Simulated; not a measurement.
# What LDA and CCSD(T) cost for CH6BGaS

CH6BGaS (SMILES B[CH2][GaH][SH]) has 10 atoms, and is taken here as neutral and with spin multiplicity 1. A run at the CCSD(T)/def2-TZVPP level (236 basis functions) needed 31 s, on 4 threads of an AMD EPYC 9R45 (Zen 5). Every run below took under a minute.

Neighbour distances include: Ga–S 2.20 Å, Ga–C 2.01 Å, B–C 1.51 Å, Ga–H 1.56 Å. Single points, computed with an electronic-structure code. Hardware for each run: 4 threads of an AMD EPYC 9R45 (Zen 5).

| Method | Basis | Energy (hartree) | Correlation energy (hartree) | HOMO–LUMO gap (eV) | Dipole (D) | Wall time | Notes |
| --- | --- | --- | --- | --- | --- | --- | --- |
| LDA | def2-TZVPP (236 functions) | −2384.57177 | – | 3.83 | – | 0.50 s |  |
| revPBE-D4 | def2-TZVPP (236 functions) | −2389.45612 | – | 4.00 | – | 0.75 s |  |
| B97M-V | def2-TZVPP (236 functions) | −2389.21391 | – | 4.42 | – | 2.6 s |  |
| r²SCAN-D4 | def2-TZVPP (236 functions) | −2389.58917 | – | 4.45 | 1.50 | 1.4 s | also forces |
| HSE06-D4 | def2-TZVPP (236 functions) | −2389.18073 | – | 5.14 | – | 1.2 s |  |
| PBE0-D4 | def2-TZVPP (236 functions) | −2389.19391 | – | 5.91 | – | 1.1 s |  |
| r²SCAN0-D4 | def2-TZVPP (236 functions) | −2389.55597 | – | 6.23 | – | 1.6 s |  |
| PBE-QIDH | def2-TZVPP (236 functions) | −2388.75640 | – | – | – | 1.9 s | 16 frozen orbitals |
| MP2 | def2-QZVPP (453 functions) | −2387.91058 | −0.96876 | – | – | 7.0 s | 16 frozen orbitals |
| RPA@PBE | def2-TZVPP (236 functions) | −2387.99216 | −1.16705 | – | – | 1.6 s | 16 frozen orbitals |
| CCSD(T) | def2-TZVPP (236 functions) | −2387.64847 | −0.76107 | – | – | 31 s | 16 frozen orbitals |

At the same numerical settings on the same kind of machine, PBE-QIDH/def2-TZVPP took about 0.71 times as long as B97M-V/def2-TZVPP, RPA@PBE/def2-TZVPP about 0.60 times and CCSD(T)/def2-TZVPP about 12 times. A ratio under one can come from fewer iterations or a quieter host. No ratio to B97M-V/def2-TZVPP is drawn for MP2/def2-QZVPP, since the runs differ in settings.

The CCSD(T)/def2-TZVPP run was launched with `dft run in.yaml --threads 4 --pin off --events-out ev --progress --plain --max-ram 10444MiB`.

Each time is the wall time of a single run on a host shared with other jobs, which makes it rough. The program was a development build of December 2026, and later builds may differ in speed. Unless noted, its times include a search for a lower state from other starts. The results hold for the settings shown, and need not be converged.
